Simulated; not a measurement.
# The cost of calculations on Mg2ScMn3S8

The system is a crystal of composition Mg2ScMn3S8. A run at the r²SCAN level (14 atoms, 6×6×6 k mesh) finished in 9.4 min, on 1 thread of an Intel Xeon Platinum 8175M (Skylake).

Cell: 14 atoms, space group R-3m, edges of 7.365 Å, angles of 60°, 20.19 Å³ per atom. Single points with forces, stress, populations and field gradients, run with an electronic-structure code. Settings: a 6×6×6 k mesh; spin-polarised. Each one ran with 1 thread of an Intel Xeon Platinum 8175M (Skylake).

| Method | Basis | Gap (eV) | Pressure (GPa) | Largest force (eV/Å) | Net moment (μB) | Wall time | Notes |
| --- | --- | --- | --- | --- | --- | --- | --- |
| PBE | PAW, 420 eV | none | −0.5 | 0.128 | 12.00 | 3.9 min | also fields on a grid |
| r²SCAN | PAW, 500 eV | none | −0.7 | 0.270 | 12.00 | 9.4 min |  |

No cost ratio is given, since the runs differ in settings.

The r²SCAN run was launched with `dft run input.yaml --threads 1 --pin off --max-ram 3072MiB --backend cpu --events-out ev --progress --plain --runs-dir out`.

Each time is the wall time of a single run on a host shared with other jobs, which makes it rough. The times of the program are those of a development build of December 2026. With spin, its times can include a search for a lower state. The results hold for the settings shown, and need not be converged.
